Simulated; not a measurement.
# Timings for AlSiNH5Cl: PBE, CCSD(T) and more

AlSiNH5Cl has 9 atoms, and is taken here as neutral and with spin multiplicity 1. A run at the CCSD(T)/def2-TZVPP level (227 basis functions) needed 67 s, on 4 threads of an Arm Neoverse V1. Every run below took under five minutes.

Neighbour distances: Al–Cl 2.09 Å, Al–N 1.67 Å, Si–H 1.48 to 1.52 Å, N–H 1.01 Å. No bond of normal length joins AlNHCl and SiH4, which come within 1.96 Å. The geometry need not be a minimum. Single points, run with an electronic-structure code. Each one ran with 4 threads of an Arm Neoverse V1.

| Method | Basis | Energy (hartree) | Correlation energy (hartree) | HOMO–LUMO gap (eV) | Wall time | Notes |
| --- | --- | --- | --- | --- | --- | --- |
| BLYP-D4 | def2-TZVPP (227 functions) | −1049.93659 | – | – | 1.8 s |  |
| PBE-D4 | def2-TZVPP (227 functions) | −1049.39902 | – | – | 1.8 s |  |
| B97M-V | def2-TZVPP (227 functions) | −1049.67810 | – | – | 7.5 s |  |
| r²SCAN-D4 | def2-TZVPP (227 functions) | −1049.82595 | – | – | 3.8 s |  |
| HF | STO-3G (37 functions) | −1035.78921 | – | – | 0.10 s |  |
| B3LYP-D4 | def2-TZVPP (227 functions) | −1050.01685 | – | – | 2.5 s |  |
| PBE0-D4 | def2-TZVPP (227 functions) | −1049.48463 | – | 4.65 | 2.9 s |  |
| ωB97M-V | def2-TZVPP (227 functions) | −1049.84586 | – | – | 8.0 s |  |
| B2PLYP | def2-TZVPP (227 functions) | −1049.52926 | – | – | 5.5 s | 16 frozen orbitals |
| MP2 | def2-QZVPP (417 functions) | −1048.46845 | −0.67784 | – | 18 s | 16 frozen orbitals |
| RPA@PBE | def2-TZVPP (227 functions) | −1048.78334 | −1.08455 | – | 5.0 s | 16 frozen orbitals |
| CCSD(T) | def2-TZVPP (227 functions) | −1048.46031 | −0.70182 | – | 67 s | 16 frozen orbitals |

On like hardware and at like settings, B2PLYP/def2-TZVPP took about 3.1 times as long as PBE-D4/def2-TZVPP, RPA@PBE/def2-TZVPP about 2.8 times and CCSD(T)/def2-TZVPP about 38 times. No ratio to PBE-D4/def2-TZVPP is drawn for MP2/def2-QZVPP, since the runs differ in settings.

The CCSD(T)/def2-TZVPP run was launched with `dft run in.yaml --threads 4 --pin off --events-out ev --progress --plain --max-ram 9574MiB`.

Times are wall-clock times, each measured once on a shared host, where other jobs can slow it. The times of the program are those of a development build of December 2026. Unless noted, its times include a search for a lower state from other starts. Results belong to these settings; their convergence is not shown here.
